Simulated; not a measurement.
The cost of calculations on Pt2B

The system is a crystal of composition Pt2B. A run at the r²SCAN0 level (6 atoms, 8×8×2 k mesh) took 60 s, on 4 threads of an Arm Neoverse V1.

Starting cell: 6 atoms, space group P6_3/mmc, edges of 2.924, 2.924 and 10.387 Å, angles of 90°, 90° and 120°, 12.82 Å³ per atom. Relaxations at fixed volume, computed with an electronic-structure code. Settings: a 10×10×4 k mesh; no spin polarisation. Hardware for each run: 4 threads of an Arm Neoverse V2.

Method        Basis        Gap (eV)  Wall time
BLYP-D3(BJ)   PAW, 420 eV  none      10 s
r²SCAN+rVV10  PAW, 500 eV  none      15 s

No ratio is drawn from the two times, since the runs differ in settings.

The cell is the same as at the start above. Single points with forces, stress, populations and fields on a grid, computed with an electronic-structure code. Settings: an 8×8×2 k mesh; no spin polarisation. Hardware for each run: 4 threads of an Arm Neoverse V1.

Method   Basis        Gap (eV)  Pressure (GPa)  Largest force (eV/Å)  Wall time  Notes
PBE      PAW, 420 eV  none      3.3             0.053                 1.4 s
r²SCAN0  PAW, 500 eV  none      −5.7            0.524                 60 s       also DOS

No cost ratio is given, since the runs differ in settings.

The r²SCAN0 run was launched with:
    dft run input.yaml --threads 4 --pin off --max-ram 8192MiB --backend cpu --events-out ev --progress --plain --runs-dir out

Each time is the wall time of a single run on a shared host, where other jobs can slow it. The times of the program are those of a development build of December 2026. Results belong to these settings; their convergence is not shown here.
